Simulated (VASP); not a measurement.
What PBE and r²SCAN cost for PdGe2

The system is a crystal of composition PdGe2. A run at the r²SCAN level (12 atoms, 6×6×6 k mesh) finished in 20 min in VASP, with 1 MPI rank on an Intel Xeon.

Cell: 12 atoms, space group Pa-3, edges of 5.818 Å, angles of 90°, 16.42 Å³ per atom. Single point with forces and stress, computed with VASP 6.6.1. Settings: plane waves to 550 eV with PAW (Ge_d, Pd); a 6×6×6 k mesh; no spin polarisation. r²SCAN took 20 min with 1 MPI rank on an Intel Xeon. Result: no gap, pressure 18.4 GPa, largest force 0.105 eV/Å.

The time of r²SCAN includes a first step with PBE, which took 6.5 min.

Another cell: 12 atoms, space group Pa-3, edges of 5.769 Å, angles of 90°, 16.00 Å³ per atom. Single point with forces and stress, run with VASP 6.6.1. Settings: plane waves to 500 eV with PAW (Ge_d, Pd); a 6×6×6 k mesh; no spin polarisation. PBE took 5.6 min with 1 MPI rank on an Intel Xeon Platinum 8488C (Sapphire Rapids). Result: no gap, pressure 26.8 GPa, largest force 0.668 eV/Å.

The forces show that the atoms are well away from equilibrium.

Each step of the r²SCAN run was launched with:
    mpirun -np 1 vasp_std > vasp.out

Each time is the wall time of a single run on a shared host, where other jobs can slow it. Results belong to these settings; their convergence is not shown here.
